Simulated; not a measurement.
# What PBE and RPA@PBE cost for C10H2F12O5Ti

C10H2F12O5Ti has 30 atoms, and is taken here as neutral and with spin multiplicity 1. A run at the RPA@PBE/def2-SVP level (419 basis functions) took 7.5 s, on one NVIDIA H100 GPU and 2 threads of an AMD EPYC 7R13 (Zen 3), building on an earlier run. Every run below took under a minute.

Neighbour distances include: Ti–O 1.59 to 2.02 Å, C–F 1.33 to 1.34 Å, C–O 1.26 Å, C–C 1.40 to 1.53 Å. Single points, computed with an electronic-structure code. Settings: no search from other starts. Each one ran with one NVIDIA H100 GPU and 2 threads of an AMD EPYC 7R13 (Zen 3).

| Method | Basis | Energy (hartree) | Correlation energy (hartree) | HOMO–LUMO gap (eV) | Dipole (D) | Wall time | Notes |
| --- | --- | --- | --- | --- | --- | --- | --- |
| PBE-D4 | def2-TZVP (894 functions) | −2804.95797 | – | 2.91 | 2.33 | 8.0 s | density fitting; started from an earlier run; also forces |
| r²SCAN-D4 | def2-TZVP (894 functions) | −2806.21438 | – | 3.21 | – | 9.5 s | density fitting; started from an earlier run |
| HF | 6-31G (274 functions) | −2795.27212 | – | 10.85 | – | 3.6 s |  |
| B3LYP-D4 | def2-TZVP (894 functions) | −2807.11702 | – | 4.43 | – | 11 s | density fitting; started from an earlier run |
| r²SCAN0-D4 | def2-TZVP (894 functions) | −2805.87903 | – | 5.05 | – | 11 s | density fitting; started from an earlier run |
| r²SCANh-D4 | def2-TZVP (894 functions) | −2806.07635 | – | 3.94 | – | 12 s | density fitting; started from an earlier run |
| MP2 | def2-SVP (419 functions) | −2799.09453 | −4.71487 | – | – | 7.0 s | 32 frozen orbitals; started from an earlier run |
| RPA@PBE | def2-SVP (419 functions) | −2800.92540 | −6.88275 | – | – | 7.5 s | 32 frozen orbitals; started from an earlier run |

No ratio to PBE-D4/def2-TZVP is drawn for the higher levels, since the runs differ in settings.

The RPA@PBE/def2-SVP run was launched with `dft run in.yaml --threads 2 --pin off --events-out ev --progress --plain --max-ram 32768MiB --backend cuda --devices 0, --max-vram 18GiB`.

Each time is the wall time of a single run on a host shared with other jobs, which makes it rough. Other jobs may have used the GPU too. The program was a development build of December 2026, and later builds may differ in speed. Results belong to these settings; their convergence is not shown here.
